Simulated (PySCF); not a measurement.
# Timings for C4H5ClOSi: PBE, PBE0 and more

C4H5ClOSi (SMILES O=C1C=C[SiH](Cl)C1) has 12 atoms, and is taken here as neutral and with spin multiplicity 1. An NMR calculation at the PBE0/pcSseg-1 level (158 basis functions) finished in 16 s in PySCF, on 1 thread of an Arm Neoverse V1. Every run below took under a minute.

Neighbour distances include: Si–Cl 2.07 Å, Si–C 1.87 to 1.88 Å, C–O 1.21 Å, C–C 1.35 to 1.53 Å. NMR calculations, computed with PySCF 2.14.0 (with in-house routines). Settings: pcSseg-1 (158 functions); density fitting. Each one ran with 1 thread of an Arm Neoverse V1.

| Method | Mean C shielding (ppm) | Mean H shielding (ppm) | HOMO–LUMO gap (eV) | Wall time |
| --- | --- | --- | --- | --- |
| LDA | 37.3 | 25.92 | 2.78 | 20 s |
| PBE | 43.3 | 26.43 | 2.86 | 25 s |
| B97-2 | 49.2 | 26.67 | 5.07 | 16 s |
| PBE0 | 46.6 | 26.50 | 5.41 | 16 s |

At the same numerical settings on the same kind of machine, PBE0 took about 0.66 times as long as PBE. A ratio under one can come from fewer iterations or a quieter host.

Each time is the wall time of a single run on a host shared with other jobs, which makes it rough. The results hold for the settings shown, and need not be converged.
